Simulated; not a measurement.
# AlSi2H2Te: results and run times by method

AlSi2H2Te (SMILES [AlH2-]1[Si]=[Te]=[Si+]1) has 6 atoms, and is taken here as neutral and with spin multiplicity 2. A run at the r²SCAN-D4/def2-SVP level (90 basis functions) took 7.2 s, on 2 threads of an Arm Neoverse V2.

Neighbour distances: Si–Te 2.54 to 2.61 Å, Al–Si 2.41 to 2.45 Å, Al–H 1.60 to 1.66 Å. Single points, run with an electronic-structure code. Settings: unrestricted. Each run used 2 threads of an Arm Neoverse V2.
- r²SCAN-D4 (def2-SVP, 90 functions; no search from other starts; core potential): 7.2 s; energy −1090.32715 hartree
- HF (STO-3G, 56 functions): 5.1 s; energy −7358.41494 hartree

No cost ratio is given, since the runs differ in settings.

The r²SCAN-D4/def2-SVP run was launched with `dft run input.yaml --threads 2 --pin off --max-ram 4350MiB --events-out events.jsonl --progress --plain --runs-dir runs`.

Each time is the wall time of a single run on a host shared with other jobs, which makes it rough. The program was a development build of December 2026, and later builds may differ in speed. Unless noted, its times include a search for a lower state from other starts. The results hold for the settings shown, and need not be converged.
